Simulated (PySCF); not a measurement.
How long does ωB97X take for C5H5Yb?

C5H5Yb has 11 atoms, and is taken here with a charge of +2 and with spin multiplicity 1. A run at the ωB97X level (128 basis functions) needed 13 s in PySCF, on 2 threads of an Arm Neoverse V1, building on an earlier run. Every run below took under a minute.

Neighbour distances: Yb–C 2.45 Å, C–C 1.42 Å, C–H 1.10 Å. Single points with forces, run with PySCF 2.14.0. Settings: Yb lcecp-1-SVP with ECP59, C def2-SVP, H def2-SVP (128 functions); density fitting; 13 f electrons in the core, outside the multiplicity; started from an earlier run. Each run used 2 threads of an Arm Neoverse V1.

Method  Energy (hartree)  HOMO–LUMO gap (eV)  Wall time
HF      −230.49472        9.28                4.3 s
ωB97X   −232.10808        9.10                13 s

No ratio is drawn from the two times, because of a start from an earlier run.

The ωB97X run was launched with:
    OMP_NUM_THREADS=2 python run.py

Each time is the wall time of a single run on a shared host, where other jobs can slow it. Results belong to these settings; their convergence is not shown here.
